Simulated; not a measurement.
# Timings for Ti3GeC2: PBE, r²SCAN and more

The system is a crystal of composition Ti3GeC2. A relaxation of cell and atoms at the r²SCAN level (12 atoms, 15×15×2 k mesh) finished in 1.7 min, on 4 threads of an Arm Neoverse V1.

Starting cell: 12 atoms, space group P6_3/mmc, edges of 3.096, 3.096 and 17.911 Å, angles of 90°, 90° and 120°, 12.39 Å³ per atom. Relaxations of cell and atoms, run with an electronic-structure code. Settings: a 15×15×2 k mesh; no spin polarisation. Each one ran with 4 threads of an Arm Neoverse V1.
- LDA (plane waves to 420 eV with PAW): 89 s; relaxed volume 11.71 Å³/atom, no gap
- PBE-D3(BJ) (plane waves to 420 eV with PAW): 59 s; relaxed volume 11.97 Å³/atom, no gap
- r²SCAN (plane waves to 500 eV with PAW): 1.7 min; relaxed volume 12.27 Å³/atom, no gap

No ratio to PBE-D3(BJ) is drawn for r²SCAN, since the runs differ in settings.

The r²SCAN run was launched with `dft run input.yaml --threads 4 --pin off --max-ram 10240MiB --backend cpu --events-out ev --progress --plain --runs-dir out`.

Times are wall-clock times, each measured once on a shared host, where other jobs can slow it. The program was a development build of December 2026, and later builds may differ in speed. The results hold for the settings shown, and need not be converged.
